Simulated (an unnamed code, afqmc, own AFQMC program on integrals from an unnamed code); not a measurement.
# What PBE cost for CH4O

CH4O has 6 atoms, and is taken here as neutral and with spin multiplicity 3, which need not be its ground state.

Neighbour distances: O–H 0.96 to 1.12 Å, C–H 1.08 to 1.21 Å. The geometry need not be a minimum. Single points, run with the unnamed code.

| Method | Basis | Energy (hartree) | Correlation energy (hartree) | Dipole (D) | Wall time | Hardware | Notes |
| --- | --- | --- | --- | --- | --- | --- | --- |
| PBE | cc-pVDZ (48 functions) | −115.41825 | – | – | 1.2 s | 1 thread, Intel Xeon Platinum 8488C (Sapphire Rapids) | unrestricted |
| r²SCAN | cc-pVDZ (48 functions) | −115.50288 | – | 1.81 | 1.4 s | 1 thread, Intel Xeon Platinum 8488C (Sapphire Rapids) | unrestricted; also forces |
| HF | cc-pVDZ (48 functions) | −114.90852 | – | – | 0.30 s | 1 thread, Intel Xeon Platinum 8488C (Sapphire Rapids) | unrestricted |
| B3LYP | cc-pVDZ (48 functions) | −115.56202 | – | – | 0.94 s | 1 thread, Intel Xeon Platinum 8488C (Sapphire Rapids) | unrestricted |
| HSE06 | cc-pVDZ (48 functions) | −115.42254 | – | – | 1.0 s | 1 thread, Intel Xeon Platinum 8488C (Sapphire Rapids) | unrestricted |
| r²SCANh | cc-pVDZ (48 functions) | −115.49680 | – | – | 1.4 s | 1 thread, Intel Xeon Platinum 8488C (Sapphire Rapids) | unrestricted |
| B2PLYP | cc-pVDZ (48 functions) | −115.43979 | – | – | 1.1 s | 1 thread, Intel Xeon Platinum 8488C (Sapphire Rapids) | 2 frozen orbitals; unrestricted |
| MP2 | cc-pVDZ (48 functions) | −115.21626 | −0.30774 | – | 0.63 s | 1 thread, Intel Xeon Platinum 8488C (Sapphire Rapids) | 2 frozen orbitals; unrestricted; also forces |
| RPA@PBE | cc-pVDZ (48 functions) | −115.41464 | −0.52564 | – | 2.4 s | 1 thread, Intel Xeon Platinum 8488C (Sapphire Rapids) | 2 frozen orbitals; unrestricted |
| SC-NEVPT2(4,4) | cc-pVDZ (48 functions) | −115.21807 | – | – | 0.96 s | 1 thread, Intel Xeon Platinum 8488C (Sapphire Rapids) | frozen core; restricted open-shell |
| CCSD(T) | cc-pVDZ (48 functions) | −115.25498 | −0.34647 | – | 5.5 s | 1 thread, Intel Xeon Platinum 8488C (Sapphire Rapids) | 2 frozen orbitals; unrestricted; also forces |
| CCSD(T) | def2-QZVPP (234 functions) | −115.42119 | −0.46198 | – | 15 s | 1 × NVIDIA H100 + 1 thread, AMD EPYC 7R13 (Zen 3) | 2 frozen orbitals; unrestricted |
| CCSDT(Q) | cc-pVDZ (48 functions) | −115.25639 | −0.34787 | – | 50 s | 1 thread, Intel Xeon Platinum 8488C (Sapphire Rapids) | 2 frozen orbitals; unrestricted |

No ratio to PBE/cc-pVDZ is drawn for the higher levels, because of different hardware or settings or searches for a lower state. CCSDT(Q)/cc-pVDZ lies 1.41 millihartree below CCSD(T)/cc-pVDZ.

The geometry is the same as above. Single point, computed with afqmc (an in-house AFQMC program). Settings: cc-pVTZ (116 functions); unrestricted; 14 correlated electrons; integrals made beforehand. AFQMC/CISD (phaseless, with the CISD trial state; statistical error 0.22 millihartree) result: energy −115.38367 hartree.

The AFQMC/CISD/cc-pVTZ run was launched with `afqmc ham --method phaseless --trial cisd --walkers 600 --populations 10 --least-time 60 --time-step 0.005 --steps-per-block 50 --equilibration-blocks 28 --max-blocks 4000 --target-error 0.00022 --factor-cut 1e-05 --start spin_pure --seed 6701 --release-times 0.24,0.51,0.99,1.62,2.4 --release-step 0.03 --release-every 3 --taylor-order 6`.

Times are wall-clock times, each measured once on a shared host, where other jobs can slow it. Other jobs may have used the GPU too. The unnamed code was a development build of December 2026, and later builds may differ in speed. Unless noted, its times include a search for a lower state from other starts. Results belong to these settings; their convergence is not shown here.
